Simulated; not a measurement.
How long does CCSD(T) take for CH8GeSSi?

CH8GeSSi (SMILES C[S][GeH2][SiH3]) has 12 atoms, and is taken here as neutral and with spin multiplicity 1. A run at the CCSD(T)/def2-TZVPP level (275 basis functions) took 3.0 min, on 4 threads of an Intel Xeon at 2.8 GHz. Every run below took under five minutes.

Neighbour distances include: Ge–S 2.22 Å, Ge–Si 2.38 Å, C–S 1.81 Å, Ge–H 1.54 Å. Single points, computed with an electronic-structure code. Hardware for each run: 4 threads of an Intel Xeon at 2.8 GHz.

Method     Basis                       Energy (hartree)  Correlation energy (hartree)  HOMO–LUMO gap (eV)  Dipole (D)  Wall time  Notes
PBE-D4     def2-TZVPP (275 functions)  −2806.96291       –                             4.34                1.35        3.2 s      also forces
r²SCAN-D4  def2-TZVPP (275 functions)  −2807.57109       –                             4.82                1.46        5.5 s      also forces
B3LYP-D4   def2-TZVPP (275 functions)  −2807.76962       –                             5.92                1.40        6.5 s      also forces
PBE0-D4    def2-TZVPP (275 functions)  −2807.09164       –                             6.35                –           4.4 s
ωB97X-V    def2-TZVPP (275 functions)  −2807.35306       –                             10.67               –           9.5 s
B2PLYP     def2-TZVPP (275 functions)  −2806.99478       –                             –                   –           7.5 s      20 frozen orbitals
MP2        def2-QZVPP (526 functions)  −2805.52208       −1.04650                      –                   –           37 s       20 frozen orbitals
CCSD(T)    def2-TZVPP (275 functions)  −2805.24878       −0.83733                      –                   –           3.0 min    20 frozen orbitals

With matching settings and hardware, r²SCAN-D4/def2-TZVPP took about 1.7 times as long as PBE-D4/def2-TZVPP, and B3LYP-D4/def2-TZVPP about 2.1 times. No ratio to PBE-D4/def2-TZVPP is drawn for the other higher levels, since the runs differ in settings.

The CCSD(T)/def2-TZVPP run was launched with:
    dft run in.yaml --threads 4 --pin off --events-out ev --progress --plain --max-ram 10444MiB

Times are wall-clock times, each measured once on a shared host, where other jobs can slow it. The program was a development build of December 2026, and later builds may differ in speed. Unless noted, its times include a search for a lower state from other starts. The results hold for the settings shown, and need not be converged.
